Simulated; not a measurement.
# How long does HSE06 take for SiCl4?

The system is a crystal of composition SiCl4. A run at the HSE06 level (5 atoms, 4×4×4 k mesh) needed 25 min, on 1 thread of an Intel Xeon at 2.7 GHz.

Cell: 5 atoms, space group C2, edges of 6.814, 6.814 and 6.274 Å, angles of 116.4°, 116.4° and 53.9°, 40.83 Å³ per atom. Single points, computed with an electronic-structure code. Settings: a 4×4×4 k mesh; no spin polarisation. Hardware for each run: 1 thread of an Intel Xeon at 2.7 GHz.

| Method | Basis | Gap (eV) | Pressure (GPa) | Largest force (eV/Å) | Wall time | Notes |
| --- | --- | --- | --- | --- | --- | --- |
| PBE | PAW, 420 eV | 5.56 | – | – | 53 s | started from an earlier run; also bands on a path |
| r²SCAN | PAW, 500 eV | 6.33 | −0.8 | 0.297 | 19 s | also forces and stress |
| HSE06 | PAW, 420 eV | 7.05 | −0.8 | 0.369 | 25 min | also forces, stress, bands on a path, DOS, populations and fields on a grid |

No ratio to PBE is drawn for r²SCAN or HSE06, since the runs differ in settings. From PBE to HSE06 the gap goes from 5.56 to 7.05 eV.

The HSE06 run was launched with `dft run input.yaml --threads 1 --pin off --max-ram 2560MiB --backend cpu --events-out ev --progress --plain --runs-dir out`.

Each time is the wall time of a single run on a host shared with other jobs, which makes it rough. The program was a development build of December 2026, and later builds may differ in speed. Gaps are read on the k mesh, which can miss the band edges. The results hold for the settings shown, and need not be converged.
